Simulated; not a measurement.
How long does PBE0 take for BSiHS?

BSiHS has 4 atoms, and is taken here as neutral and with spin multiplicity 3, which need not be its ground state. A geometry optimisation at the PBE0/def2-TZVP level (111 basis functions) needed 29 s, on 1 thread of an Arm Neoverse V2. Every run below took under a minute.

Neighbour distances at the start: Si–S 1.99 Å, B–Si 1.80 Å, B–H 1.15 Å. Geometry optimisation, computed with an electronic-structure code. Settings: def2-TZVP (111 functions); unrestricted. PBE0 took 29 s on 1 thread of an Arm Neoverse V2. Result: energy −712.77544 hartree, dipole 1.34 D.

Another geometry was used too. Neighbour distances: Si–S 1.99 Å, B–Si 1.83 Å, B–H 1.16 Å. Single point, computed with an electronic-structure code. Settings: def2-SVP (55 functions); unrestricted; no search from other starts. r²SCAN-D4 took 1.5 s on 1 thread of an Intel Xeon 6975P-C (Granite Rapids). Result: energy −712.73990 hartree.

The PBE0/def2-TZVP run was launched with:
    dft run in.yaml --threads 1 --pin off --events-out ev --progress --plain --max-ram 2176MiB

Times are wall-clock times, each measured once on a host shared with other jobs, which makes it rough. The times of the program are those of a development build of December 2026. Unless noted, its times include a search for a lower state from other starts. The results hold for the settings shown, and need not be converged.
